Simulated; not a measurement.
# TiMn2O4 at 2 levels of theory: results, times and hardware

The system is a crystal of composition TiMn2O4. A run at the r²SCAN+U level (14 atoms, 6×6×6 k mesh) took 20 s, on 4 threads of an Arm Neoverse V1. Every run below took under five minutes.

Cell: 14 atoms, space group Fd-3m, edges of 6.137 Å, angles of 60°, 11.67 Å³ per atom. Single points with forces and stress, run with an electronic-structure code.
- PBE (plane waves to 420 eV with PAW; 4×4×4 mesh; spin-polarised; also populations): 3.1 min on 1 thread of an Intel Xeon at 2.5 GHz (Skylake/Cascade Lake); gap 0.31 eV, pressure −4.4 GPa, largest force 2.759 eV/Å
- r²SCAN+U (plane waves to 500 eV with PAW (an earlier set); 6×6×6 mesh; U = 2.7 eV on Mn; no spin polarisation): 20 s on 4 threads of an Arm Neoverse V1; no gap, pressure −25.9 GPa, largest force 2.378 eV/Å

No cost ratio is given, since the runs differ in hardware and settings. The forces show that the atoms are well away from equilibrium.

The r²SCAN+U run was launched with `dft run input.yaml --threads 4 --pin off --max-ram 10240MiB --backend cpu --events-out ev --progress --plain --runs-dir out`.

Times are wall-clock times, each measured once on a shared host, where other jobs can slow it. The times of the program are those of a development build of December 2026. With spin, its times can include a search for a lower state. Gaps are read on the k mesh, which can miss the band edges. The results hold for the settings shown, and need not be converged.
